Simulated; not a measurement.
# Timings for C3H8BClOS: PBE, CCSD(T) and more

C3H8BClOS (SMILES CC(C)OB(S)Cl) has 15 atoms, and is taken here as neutral and with spin multiplicity 1. A run at the CCSD(T)/def2-TZVPP level (351 basis functions) took 18 s, on one NVIDIA H100 GPU and 2 threads of an AMD EPYC 7R13 (Zen 3). Every run below took under a minute.

Neighbour distances include: B–Cl 1.77 Å, B–S 1.81 Å, C–O 1.44 Å, B–O 1.34 Å. Single points, computed with an electronic-structure code. Hardware for each run: one NVIDIA H100 GPU and 2 threads of an AMD EPYC 7R13 (Zen 3).

| Method | Basis | Energy (hartree) | Correlation energy (hartree) | HOMO–LUMO gap (eV) | Dipole (D) | Wall time | Notes |
| --- | --- | --- | --- | --- | --- | --- | --- |
| PBE-D4 | def2-TZVPP (351 functions) | −1077.20729 | – | 5.54 | 2.56 | 8.0 s | also forces |
| r²SCAN-D4 | def2-TZVPP (351 functions) | −1077.66379 | – | 6.15 | 2.65 | 8.5 s | also forces |
| B3LYP-D4 | def2-TZVPP (351 functions) | −1077.90627 | – | 7.30 | 2.58 | 5.5 s | also forces |
| PBE0-D4 | def2-TZVPP (351 functions) | −1077.30337 | – | 7.75 | – | 6.0 s |  |
| ωB97X-V | def2-TZVPP (351 functions) | −1077.65374 | – | 12.33 | – | 6.0 s |  |
| B2PLYP | def2-TZVPP (351 functions) | −1077.39920 | – | – | – | 9.0 s | 15 frozen orbitals |
| MP2 | def2-QZVPP (665 functions) | −1076.43098 | −1.31453 | – | – | 15 s | 15 frozen orbitals |
| CCSD(T) | def2-TZVPP (351 functions) | −1076.42617 | −1.34355 | – | – | 18 s | 15 frozen orbitals |

No ratio to PBE-D4/def2-TZVPP is drawn for the higher levels, because of different settings or a GPU on a shared host.

The CCSD(T)/def2-TZVPP run was launched with `dft run in.yaml --threads 2 --pin off --events-out ev --progress --plain --max-ram 32768MiB --backend cuda --devices 0, --max-vram 18GiB`.

Each time is the wall time of a single run on a host shared with other jobs, which makes it rough. Other jobs may have used the GPU too. The times of the program are those of a development build of December 2026. Unless noted, its times include a search for a lower state from other starts. The results hold for the settings shown, and need not be converged.
